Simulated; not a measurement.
# What PBE and HSE06 cost for B64N63H

The system is a supercell of composition B64N63H with a charge of −1 per cell. A run at the HSE06 level (128 atoms, 1×1×1 shifted k mesh) needed 48 s, on one NVIDIA H100 GPU and 4 threads of an AMD EPYC 7R13 (Zen 3), building on an earlier run. Every run below took under a minute.

Cell: 128 atoms, edges of 10.251 Å, angles of 60°, 5.95 Å³ per atom. Single points with forces, run with an electronic-structure code. Settings: spin-polarised; total moment held. Each run used one NVIDIA H100 GPU and 4 threads of an AMD EPYC 7R13 (Zen 3).
- PBE (plane waves to 420 eV with PAW (an earlier set); 2×2×2 shifted mesh; started from an earlier run; also populations, field gradients and analysis of states): 19 s; gap 0.79 eV, largest force 0.111 eV/Å, net moment 1.00 μB
- r²SCAN (plane waves to 500 eV with PAW (an earlier set); 1×1×1 shifted mesh): 2.9 s; gap 1.30 eV, largest force 0.314 eV/Å, net moment 1.00 μB
- HSE06 (plane waves to 420 eV with PAW (an earlier set); 1×1×1 shifted mesh; started from an earlier run; also populations, field gradients and analysis of states): 48 s; gap 1.84 eV, largest force 0.216 eV/Å, net moment 1.00 μB

No ratio to PBE is drawn for r²SCAN or HSE06, since the runs differ in settings.

Each time is the wall time of a single run on a shared host, where other jobs can slow it. Other jobs may have used the GPU too. The program was a development build of December 2026, and later builds may differ in speed. With spin, its times can include a search for a lower state. Gaps lie between the cell's highest filled and lowest empty level on the k mesh. The 1×1×1 mesh is coarse, and a denser one would cost more. The results hold for the settings shown, and need not be converged.
